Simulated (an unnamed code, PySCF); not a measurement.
# C2H10O2SSi2 at 3 levels of theory: results, times and hardware

C2H10O2SSi2 (SMILES CO[SiH](OC)S[SiH3]) has 17 atoms, and is taken here as neutral and with spin multiplicity 1.

Neighbour distances include: Si–S 2.12 to 2.15 Å, Si–O 1.62 Å, C–O 1.40 Å, Si–H 1.46 Å. Single points, computed with the unnamed code. Each run used 4 threads of an Arm Neoverse V1.

| Method | Basis | Energy (hartree) | Wall time | Notes |
| --- | --- | --- | --- | --- |
| r²SCAN-D4 | def2-SVP (160 functions) | −1209.27665 | 2.4 s | no search from other starts |
| HF | STO-3G (57 functions) | −1192.78951 | 0.24 s |  |

No cost ratio is given, since the runs differ in settings.

Another geometry was used too. Neighbour distances include: Si–S 2.14 to 2.15 Å, Si–O 1.61 Å, C–O 1.40 Å, Si–H 1.45 to 1.46 Å. NMR calculation with field gradients, run with PySCF 2.14.0 (with in-house routines). Settings: pcSseg-1 (190 functions); density fitting; PBE0. Result: mean C shielding 135.3 ppm, mean H shielding 27.54 ppm, HOMO–LUMO gap 7.58 eV.

The r²SCAN-D4/def2-SVP run was launched with `dft run input.yaml --threads 4 --pin off --max-ram 7830MiB --events-out events.jsonl --progress --plain --runs-dir runs`.

Times are wall-clock times, each measured once on a shared host, where other jobs can slow it. The times of the unnamed code are those of a development build of December 2026. Unless noted, its times include a search for a lower state from other starts. The results hold for the settings shown, and need not be converged.
